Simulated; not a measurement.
# Timings for C5H6BrFO: r²SCAN, CCSD(T) and more

C5H6BrFO (SMILES FC1CCC=C(Br)O1) has 14 atoms, and is taken here as neutral and with spin multiplicity 1. A run at the CCSD(T)/def2-SVP level (160 basis functions) finished in 99 s, on 4 threads of an Arm Neoverse V1. Every run below took under five minutes.

Neighbour distances include: C–Br 1.89 Å, C–F 1.38 Å, C–O 1.36 to 1.41 Å, C–C 1.34 to 1.53 Å. Single points, computed with an electronic-structure code. Each run used 4 threads of an Arm Neoverse V1.

| Method | Basis | Energy (hartree) | Correlation energy (hartree) | Wall time | Notes |
| --- | --- | --- | --- | --- | --- |
| MP2 | def2-TZVPP (349 functions) | −2941.24387 | −1.57130 | 19 s | 16 frozen orbitals |
| CCSD(T) | def2-SVP (160 functions) | −2940.28210 | −1.35395 | 99 s | 16 frozen orbitals |

No cost ratio is given, since the runs differ in settings.

Another geometry was used too. Neighbour distances include: C–Br 1.89 Å, C–F 1.36 Å, C–O 1.35 to 1.40 Å, C–C 1.32 to 1.53 Å. Single point, computed with an electronic-structure code. Settings: def2-SVP (160 functions); no search from other starts. r²SCAN-D4 took 3.9 s on 4 threads of an Arm Neoverse V1. Result: energy −2942.55572 hartree.

The CCSD(T)/def2-SVP run was launched with `dft run input.yaml --threads 4 --pin off --max-ram 7830MiB --events-out events.jsonl --progress --plain --runs-dir runs`.

Each time is the wall time of a single run on a host shared with other jobs, which makes it rough. The times of the program are those of a development build of December 2026. Unless noted, its times include a search for a lower state from other starts. The results hold for the settings shown, and need not be converged.
